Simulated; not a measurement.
C4H8K at 2 levels of theory: results, times and hardware

C4H8K has 13 atoms, and is taken here with a charge of +1 and with spin multiplicity 1. A run at the r²SCAN-D4/def2-SVP level (120 basis functions) needed 3.3 s, on 2 threads of an Arm Neoverse V1. Every run below took under ten seconds.

Neighbour distances: K–C 3.02 to 3.45 Å, C–C 1.33 to 1.53 Å, K–H 2.68 Å, C–H 1.08 to 1.10 Å. Single points, run with an electronic-structure code. Hardware for each run: 2 threads of an Arm Neoverse V1.

Method     Basis                     Energy (hartree)  Wall time  Notes
r²SCAN-D4  def2-SVP (120 functions)  −756.65295        3.3 s      no search from other starts
HF         STO-3G (41 functions)     −747.27838        0.22 s

No ratio is drawn from the two times, since the runs differ in settings.

The r²SCAN-D4/def2-SVP run was launched with:
    dft run input.yaml --threads 2 --pin off --max-ram 4350MiB --events-out events.jsonl --progress --plain --runs-dir runs

Times are wall-clock times, each measured once on a shared host, where other jobs can slow it. The times of the program are those of a development build of December 2026. Unless noted, its times include a search for a lower state from other starts. Results belong to these settings; their convergence is not shown here.
